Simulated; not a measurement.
# AlNH7F at 2 levels of theory: results, times and hardware

AlNH7F has 10 atoms, and is taken here as neutral and with spin multiplicity 1. A geometry optimisation at the PBE0/cc-pVDZ level (81 basis functions) needed 16 s, on 2 threads of an Arm Neoverse V2. Every run below took under a minute.

Neighbour distances at the start: Al–H 1.55 to 1.58 Å, F–H 0.92 Å, N–H 1.02 Å. No bond of normal length joins AlH3, HF and NH3, which come within 1.93 Å. Geometry optimisation, computed with an electronic-structure code. Settings: 6-31G* (63 functions). CAM-B3LYP took 20 s on 2 threads of an AMD EPYC 7R13 (Zen 3). Result: energy −401.18321 hartree, dipole 8.86 D.

Neighbour distances at the start: Al–H 1.55 to 1.60 Å, F–H 0.92 Å, N–H 1.02 Å. No bond of normal length joins AlH3, NH3 and HF, which come within 1.92 Å. Geometry optimisation, computed with an electronic-structure code. Settings: cc-pVDZ (81 functions). PBE0 took 16 s on 2 threads of an Arm Neoverse V2. Result: energy −400.97279 hartree, dipole 4.03 D.

The PBE0/cc-pVDZ run was launched with `dft run input.yaml --threads 2 --pin off --max-ram 3072MiB --backend cpu --events-out ev --progress --plain --runs-dir out`.

Times are wall-clock times, each measured once on a host shared with other jobs, which makes it rough. The times of the program are those of a development build of December 2026. Unless noted, its times include a search for a lower state from other starts. The results hold for the settings shown, and need not be converged.
